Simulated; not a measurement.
# How long does CCSDT(Q) take for CHGeO?

CHGeO has 4 atoms, and is taken here as neutral and with spin multiplicity 4, which need not be its ground state. A run at the CCSDT(Q)/cc-pVDZ level (60 basis functions) needed 71 s, on 1 thread of an Arm Neoverse V1. Every run below took under five minutes.

Neighbour distances: C–O 1.13 Å, Ge–H 1.60 Å. No bond of normal length joins CO and GeH, which come within 2.66 Å. Single points, run with an electronic-structure code. Settings: cc-pVDZ (60 functions); unrestricted. Each one ran with 1 thread of an Arm Neoverse V1.

| Method | Energy (hartree) | Correlation energy (hartree) | Dipole (D) | Wall time | Notes |
| --- | --- | --- | --- | --- | --- |
| PBE | −2190.28824 | – | – | 1.9 s |  |
| revPBE | −2190.54547 | – | – | 2.1 s |  |
| r²SCAN | −2190.66366 | – | 0.71 | 5.0 s | also forces |
| HF | −2188.54782 | – | – | 1.1 s |  |
| B3LYP | −2190.77599 | – | – | 2.6 s |  |
| PBE0 | −2190.34403 | – | 0.79 | 3.2 s | also forces |
| r²SCAN0 | −2190.63098 | – | – | 6.0 s |  |
| B2PLYP | −2190.22106 | – | – | 3.1 s | 16 frozen orbitals |
| MP2 | −2188.88488 | −0.33706 | – | 1.2 s | 16 frozen orbitals |
| RPA@PBE | −2189.06505 | −0.55331 | – | 3.1 s | 16 frozen orbitals |
| BCCD | −2188.90717 | −0.35935 | – | 3.1 s | 16 frozen orbitals |
| CCSD(T) | −2188.92093 | −0.37311 | – | 9.5 s | 16 frozen orbitals; also forces |
| CCSDT(Q) | −2188.92296 | −0.37514 | – | 71 s | 16 frozen orbitals |

No ratio to PBE is drawn for the higher levels, because of different settings or searches for a lower state. CCSDT(Q) lies 2.03 millihartree below CCSD(T).

The CCSDT(Q) run was launched with `dft run in.yaml --threads 1 --pin off --events-out ev --progress --plain --max-ram 2393MiB`.

Each time is the wall time of a single run on a shared host, where other jobs can slow it. The times of the program are those of a development build of December 2026. Unless noted, its times include a search for a lower state from other starts. Results belong to these settings; their convergence is not shown here.
